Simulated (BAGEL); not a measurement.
# How long does B3LYP take for BH2Br2?

BH2Br2 (SMILES Br[BH2-]Br) has 5 atoms, and is taken here with a charge of −1 and with spin multiplicity 1. A run at the B3LYP/aug-cc-pVDZ level (113 basis functions) took 12 s in BAGEL, on 1 thread of an Arm Neoverse V2. Every run below took under a minute.

Neighbour distances: B–Br 2.02 Å, B–H 1.20 Å. Single points, run with BAGEL 1.2.2. Settings: aug-cc-pVDZ (113 functions); density fitting with qzvpp-jkfit. Each run used 1 thread of an Arm Neoverse V2.
- HF: 3.9 s; energy −5170.74876 hartree, HOMO–LUMO gap 9.62 eV
- B3LYP: 12 s; energy −5174.51953 hartree, HOMO–LUMO gap 5.69 eV
- PBE0: 11 s; energy −5173.82530 hartree, HOMO–LUMO gap 6.07 eV

On like hardware and at like settings, PBE0 took about 2.8 times as long as HF.

The B3LYP run was launched with `BAGEL_NUM_THREADS=1 BAGEL input.json > input.out`.

Each time is the wall time of a single run on a host shared with other jobs, which makes it rough. Results belong to these settings; their convergence is not shown here.
